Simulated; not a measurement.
# Ga4O5: results and run times by method

Ga4O5 has 9 atoms, and is taken here as neutral and with spin multiplicity 1. A run at the RPA@PBE/def2-SVP level (198 basis functions) took 11 s, on 4 threads of an Arm Neoverse V2, building on an earlier run. Every run below took under a minute.

Neighbour distances: Ga–Ga 2.63 Å, Ga–O 1.74 to 1.94 Å. Single points, computed with an electronic-structure code. Settings: no search from other starts. Each run used 4 threads of an Arm Neoverse V2.

| Method | Basis | Energy (hartree) | Correlation energy (hartree) | HOMO–LUMO gap (eV) | Dipole (D) | Wall time | Notes |
| --- | --- | --- | --- | --- | --- | --- | --- |
| PBE-D4 | def2-SVP (198 functions) | −8072.95790 | – | 1.05 | – | 3.5 s | started from an earlier run |
| r²SCAN-D4 | def2-TZVP (347 functions) | −8075.71694 | – | 1.11 | 3.49 | 18 s | started from an earlier run; also forces |
| HF | 6-31G (153 functions) | −8066.08483 | – | 4.88 | – | 3.0 s |  |
| B3LYP-D4 | 6-31G (153 functions) | −8074.54247 | – | 1.87 | – | 6.0 s |  |
| PBE0-D4 | def2-SVP (198 functions) | −8073.06360 | – | 1.96 | – | 7.5 s | started from an earlier run |
| B2PLYP | def2-TZVP (347 functions) | −8074.24655 | – | – | – | 30 s | 41 frozen orbitals; started from an earlier run |
| MP2 | def2-SVP (198 functions) | −8067.93334 | −1.77834 | – | – | 7.0 s | 41 frozen orbitals; started from an earlier run |
| RPA@PBE | def2-SVP (198 functions) | −8068.48350 | −2.51957 | – | – | 11 s | 41 frozen orbitals; started from an earlier run |

With matching settings and hardware, B3LYP-D4/6-31G took about 2.0 times as long as HF/6-31G. No ratio to HF/6-31G is drawn for the other higher levels, since the runs differ in settings.

The RPA@PBE/def2-SVP run was launched with `dft run in.yaml --threads 4 --pin off --events-out ev --progress --plain --max-ram 4787MiB`.

Each time is the wall time of a single run on a shared host, where other jobs can slow it. The program was a development build of December 2026, and later builds may differ in speed. The results hold for the settings shown, and need not be converged.
